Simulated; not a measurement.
# How long does CAM-B3LYP take for C4H14N2Si?

C4H14N2Si has 21 atoms, and is taken here as neutral and with spin multiplicity 1. A geometry optimisation at the CAM-B3LYP-D4/STO-3G level (53 basis functions) needed 2.5 min, on 1 thread of an Arm Neoverse V1. Every run below took under five minutes.

Neighbour distances at the start include: Si–N 1.82 Å, Si–C 1.87 Å, C–N 1.47 Å, N–H 1.06 Å. Geometry optimisation, computed with an electronic-structure code. Settings: STO-3G (53 functions). CAM-B3LYP-D4 took 2.5 min on 1 thread of an Arm Neoverse V1. Result: energy −553.05178 hartree, dipole 0.94 D.

Neighbour distances at the start include: Si–N 1.82 Å, Si–C 1.87 Å, C–N 1.47 Å, N–H 1.06 Å. Geometry optimisation, run with an electronic-structure code. Settings: 6-31G (95 functions). HF took 3.6 min on 1 thread of an AMD EPYC (Zen 3). Result: energy −557.34712 hartree, dipole 0.34 D.

The CAM-B3LYP-D4/STO-3G run was launched with `dft run input.yaml --threads 1 --pin off --max-ram 2048MiB --backend cpu --events-out ev --progress --plain --runs-dir out`.

Times are wall-clock times, each measured once on a shared host, where other jobs can slow it. The times of the program are those of a development build of December 2026. Unless noted, its times include a search for a lower state from other starts. Results belong to these settings; their convergence is not shown here.
